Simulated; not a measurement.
# The cost of calculations on ZnNHO

ZnNHO (SMILES O=[N][ZnH]) has 4 atoms, and is taken here as neutral and with spin multiplicity 1. A run at the PBE0/def2-TZVPD level (137 basis functions) took 4.2 s, on 2 threads of an Arm Neoverse V1. Every run below took under ten seconds.

Neighbour distances: Zn–N 1.98 Å, N–O 1.20 Å, Zn–H 1.52 Å. Single points, computed with an electronic-structure code. Each run used 2 threads of an Arm Neoverse V1.
- r²SCAN-D4 (def2-SVP, 64 functions; no search from other starts): 1.1 s; energy −1909.39141 hartree
- HF (STO-3G, 29 functions): 0.56 s; energy −1885.31560 hartree

No cost ratio is given, since the runs differ in settings.

Another geometry was used too. Neighbour distances: Zn–N 1.83 Å, N–O 1.21 Å, Zn–H 1.51 Å. Single point, computed with an electronic-structure code. Settings: def2-TZVPD (137 functions). PBE0 took 4.2 s on 2 threads of an Arm Neoverse V1. Result: energy −1909.50475 hartree.

The PBE0/def2-TZVPD run was launched with `dft run input.yaml --threads 2 --pin off --max-ram 4350MiB --events-out events.jsonl --progress --plain --runs-dir runs`.

Each time is the wall time of a single run on a shared host, where other jobs can slow it. The times of the program are those of a development build of December 2026. Unless noted, its times include a search for a lower state from other starts. The results hold for the settings shown, and need not be converged.
